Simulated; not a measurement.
# ScSiH3OF2 at 2 levels of theory: results, times and hardware

ScSiH3OF2 has 8 atoms, and is taken here as neutral and with spin multiplicity 3, which need not be its ground state. A run at the r²SCAN-D4/def2-SVP level (106 basis functions) took 6.9 s, on 2 threads of an Arm Neoverse V1. Every run below took under ten seconds.

Neighbour distances include: Sc–Si 3.35 Å, Sc–F 1.81 to 1.83 Å, Sc–O 1.98 Å, Si–O 1.57 Å. Single points, run with an electronic-structure code. Settings: unrestricted. Each one ran with 2 threads of an Arm Neoverse V1.
- r²SCAN-D4 (def2-SVP, 106 functions; no search from other starts): 6.9 s; energy −1326.41906 hartree
- HF (STO-3G, 45 functions): 1.4 s; energy −1309.60269 hartree

No cost ratio is given, since the runs differ in settings.

The r²SCAN-D4/def2-SVP run was launched with `dft run input.yaml --threads 2 --pin off --max-ram 5220MiB --events-out events.jsonl --progress --plain --runs-dir runs`.

Each time is the wall time of a single run on a shared host, where other jobs can slow it. The times of the program are those of a development build of December 2026. Unless noted, its times include a search for a lower state from other starts. Results belong to these settings; their convergence is not shown here.
